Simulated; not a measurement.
How long does CCSD(T) take for C2H5NZn?

C2H5NZn (SMILES C=[C](N)[ZnH]) has 9 atoms, and is taken here as neutral and with spin multiplicity 1. A run at the CCSD(T)/def2-TZVPP level (227 basis functions) needed 90 s, on 4 threads of an Arm Neoverse V1. Every run below took under five minutes.

Neighbour distances include: Zn–C 1.94 Å, C–N 1.38 Å, C–C 1.34 Å, Zn–H 1.54 Å. Single points, computed with an electronic-structure code. Each one ran with 4 threads of an Arm Neoverse V1.

Method      Basis                       Energy (hartree)  Correlation energy (hartree)  HOMO–LUMO gap (eV)  Dipole (D)  Wall time  Notes
LDA         def2-TZVPP (227 functions)  −1909.29537       –                             3.48                –           1.1 s
BLYP-D4     def2-TZVPP (227 functions)  −1913.42185       –                             3.42                –           1.9 s
B97M-V      def2-TZVPP (227 functions)  −1913.01301       –                             3.79                –           8.5 s
r²SCAN-D4   def2-TZVPP (227 functions)  −1913.28334       –                             3.96                1.64        4.2 s      also forces
HSE06-D4    def2-TZVPP (227 functions)  −1912.95924       –                             4.59                –           2.8 s
PBE0-D4     def2-TZVPP (227 functions)  −1912.96889       –                             5.35                –           2.4 s
r²SCAN0-D4  def2-TZVPP (227 functions)  −1913.22653       –                             5.67                –           4.0 s
PBE-QIDH    def2-TZVPP (227 functions)  −1912.69395       –                             –                   –           4.6 s      12 frozen orbitals
MP2         def2-QZVPP (421 functions)  −1912.07030       −1.12670                      –                   –           17 s       12 frozen orbitals
RPA@PBE     def2-TZVPP (227 functions)  −1912.35828       −1.53148                      –                   –           4.3 s      12 frozen orbitals
CCSD(T)     def2-TZVPP (227 functions)  −1911.96809       −1.07206                      –                   –           90 s       12 frozen orbitals

On like hardware and at like settings, PBE-QIDH/def2-TZVPP took about 4.1 times as long as LDA/def2-TZVPP, RPA@PBE/def2-TZVPP about 3.9 times and CCSD(T)/def2-TZVPP about 82 times. No ratio to LDA/def2-TZVPP is drawn for r²SCAN-D4/def2-TZVPP or MP2/def2-QZVPP, since the runs differ in settings.

The CCSD(T)/def2-TZVPP run was launched with:
    dft run in.yaml --threads 4 --pin off --events-out ev --progress --plain --max-ram 10444MiB

Each time is the wall time of a single run on a host shared with other jobs, which makes it rough. The times of the program are those of a development build of December 2026. Unless noted, its times include a search for a lower state from other starts. The results hold for the settings shown, and need not be converged.
